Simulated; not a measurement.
# What PBE and CCSD(T) cost for B2H2Cl

B2H2Cl (SMILES [BH]BCl) has 5 atoms, and is taken here as neutral and with spin multiplicity 2. A run at the CCSD(T)/def2-TZVPP level (132 basis functions) needed 23 s, on 2 threads of an Arm Neoverse V1. Every run below took under a minute.

Neighbour distances: B–Cl 1.77 Å, B–B 1.58 Å, B–H 1.18 to 1.19 Å. Single points, computed with an electronic-structure code. Settings: def2-TZVPP (132 functions); unrestricted. Each one ran with 2 threads of an Arm Neoverse V1.
- PBE-D4: 1.7 s; energy −510.79184 hartree
- r²SCAN-D4: 4.2 s; energy −511.00168 hartree
- B3LYP-D4: 2.5 s; energy −511.09899 hartree
- PBE0-D4: 2.4 s; energy −510.84289 hartree
- ωB97M-V: 7.5 s; energy −511.01228 hartree
- CCSD(T) (7 frozen orbitals): 23 s; energy −510.43216 hartree, correlation energy −0.41573 hartree

No ratio to PBE-D4 is drawn for the higher levels, because of different settings or searches for a lower state.

The CCSD(T) run was launched with `dft run in.yaml --threads 2 --pin off --events-out ev --progress --plain --max-ram 4352MiB`.

Each time is the wall time of a single run on a host shared with other jobs, which makes it rough. The program was a development build of December 2026, and later builds may differ in speed. Unless noted, its times include a search for a lower state from other starts. The results hold for the settings shown, and need not be converged.
